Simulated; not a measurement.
# CrH2S2: results and run times by method

CrH2S2 has 5 atoms, and is taken here with a charge of +1 and with spin multiplicity 6, which need not be its ground state. A run at the PBE0-D4/def2-TZVP level (131 basis functions) finished in 11 s, on 4 threads of an Arm Neoverse V1.

Neighbour distances: Cr–S 2.25 Å, S–H 1.36 Å. Single points, computed with an electronic-structure code. Settings: def2-TZVP (131 functions); unrestricted; no search from other starts. Hardware for each run: 4 threads of an Arm Neoverse V1.

| Method | Energy (hartree) | Wall time | Notes |
| --- | --- | --- | --- |
| PBE-D4 | −1841.23411 | 2.3 s | started from an earlier run |
| r²SCAN-D4 | −1841.72391 | 13 s | started from an earlier run |
| PBE0-D4 | −1841.30456 | 11 s |  |

No ratio to PBE-D4 is drawn for r²SCAN-D4 or PBE0-D4, because of different settings or a start from an earlier run.

The PBE0-D4 run was launched with `dft run in.yaml --threads 4 --pin off --events-out ev --progress --plain --max-ram 3916MiB`.

Times are wall-clock times, each measured once on a host shared with other jobs, which makes it rough. The times of the program are those of a development build of December 2026. Results belong to these settings; their convergence is not shown here.
